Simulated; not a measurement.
# What PBE and CCSD(T) cost for C2H2BNa

C2H2BNa (SMILES BC#[C][Na]) has 6 atoms, and is taken here as neutral and with spin multiplicity 1. A run at the CCSD(T)/def2-TZVPP level (153 basis functions) finished in 23 s, on 2 threads of an Arm Neoverse V2. Every run below took under a minute.

Neighbour distances: Na–C 2.23 Å, C–C 1.24 Å, B–C 1.49 Å, B–H 1.20 Å. Single points, run with an electronic-structure code. Settings: def2-TZVPP (153 functions). Each one ran with 2 threads of an Arm Neoverse V2.

| Method | Energy (hartree) | Correlation energy (hartree) | HOMO–LUMO gap (eV) | Wall time | Notes |
| --- | --- | --- | --- | --- | --- |
| PBE-D4 | −264.25125 | – | – | 1.4 s |  |
| r²SCAN-D4 | −264.41701 | – | – | 3.1 s |  |
| B3LYP-D4 | −264.54481 | – | – | 2.0 s |  |
| PBE0-D4 | −264.27538 | – | 4.22 | 1.9 s |  |
| ωB97M-V | −264.45648 | – | – | 6.5 s |  |
| CCSD(T) | −264.02174 | −0.61636 | – | 23 s | 4 frozen orbitals |

At the same numerical settings on the same kind of machine, r²SCAN-D4 took about 2.2 times as long as PBE-D4, ωB97M-V about 4.7 times and CCSD(T) about 16 times.

The CCSD(T) run was launched with `dft run in.yaml --threads 2 --pin off --events-out ev --progress --plain --max-ram 4352MiB`.

Each time is the wall time of a single run on a shared host, where other jobs can slow it. The program was a development build of December 2026, and later builds may differ in speed. Unless noted, its times include a search for a lower state from other starts. The results hold for the settings shown, and need not be converged.
